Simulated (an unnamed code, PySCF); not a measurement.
# C3H10OS2Si at 4 levels of theory: results, times and hardware

C3H10OS2Si (SMILES CSC[SiH](O)SC) has 17 atoms, and is taken here as neutral and with spin multiplicity 1. A run at the CCSD(T)/def2-SVP level (160 basis functions) finished in 38 s in the unnamed code, on 4 threads of an Arm Neoverse V2.

Neighbour distances include: Si–S 2.16 Å, C–S 1.82 to 1.84 Å, Si–O 1.68 Å, Si–C 1.89 Å. Single points, computed with the unnamed code. Each one ran with 4 threads of an Arm Neoverse V2.

| Method | Basis | Energy (hartree) | Correlation energy (hartree) | Wall time | Notes |
| --- | --- | --- | --- | --- | --- |
| MP2 | def2-TZVPP (390 functions) | −1279.72198 | −1.24899 | 12 s | 19 frozen orbitals |
| CCSD(T) | def2-SVP (160 functions) | −1278.95453 | −1.09611 | 38 s | 19 frozen orbitals |

No ratio is drawn from the two times, since the runs differ in settings.

Another geometry was used too. Neighbour distances include: Si–S 2.13 Å, C–S 1.82 Å, Si–O 1.62 Å, Si–C 1.89 Å. NMR calculation with field gradients, computed with PySCF 2.14.0 (with in-house routines). Settings: pcSseg-1 (190 functions); density fitting; PBE0. Result: mean C shielding 165.6 ppm, mean H shielding 29.30 ppm, HOMO–LUMO gap 6.90 eV.

Another geometry was used too. Neighbour distances include: Si–S 2.15 Å, C–S 1.81 to 1.83 Å, Si–O 1.62 Å, Si–C 1.90 Å. Single point, run with the unnamed code. Settings: def2-SVP (160 functions); no search from other starts. r²SCAN-D4 took 2.4 s on 4 threads of an Arm Neoverse V2. Result: energy −1280.83104 hartree.

The CCSD(T)/def2-SVP run was launched with `dft run input.yaml --threads 4 --pin off --max-ram 7830MiB --events-out events.jsonl --progress --plain --runs-dir runs`.

Each time is the wall time of a single run on a shared host, where other jobs can slow it. The times of the unnamed code are those of a development build of December 2026. Unless noted, its times include a search for a lower state from other starts. The results hold for the settings shown, and need not be converged.
